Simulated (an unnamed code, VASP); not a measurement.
# C10H24S4 at 2 levels of theory: results, times and hardware

The system is a disordered cell of composition C10H24S4. A relaxation of the atoms at the r²SCAN-D3(BJ) level (38 atoms, 1×1×1 k mesh) needed 3.9 min in the unnamed code, on 1 thread of an Arm Neoverse V2.

Starting cell: 38 atoms, edges of 7.688 Å, angles of 90°, 11.96 Å³ per atom. Relaxation of the atoms, computed with the unnamed code. Settings: plane waves to 500 eV with PAW; a 1×1×1 k mesh; no spin polarisation. r²SCAN-D3(BJ) took 3.9 min on 1 thread of an Arm Neoverse V2. Result: gap 3.91 eV.

Another structure of this composition, at the start: 38 atoms, edges of 8.549 Å, angles of 90°, 16.44 Å³ per atom. Relaxation of the atoms, computed with VASP 6.6.1. Settings: plane waves to 520 eV with PAW (C, H, S); a 1×1×1 k mesh; no spin polarisation; PBE-D3(BJ). Result: gap 3.41 eV.

The r²SCAN-D3(BJ) run was launched with `dft run input.yaml --threads 1 --pin off --max-ram 3072MiB --backend cpu --events-out ev --progress --plain --runs-dir out`.

Times are wall-clock times, each measured once on a shared host, where other jobs can slow it. The times of the unnamed code are those of a development build of December 2026. Gaps lie between the cell's highest filled and lowest empty level on the k mesh. The 1×1×1 mesh is coarse, and a denser one would cost more. Results belong to these settings; their convergence is not shown here.
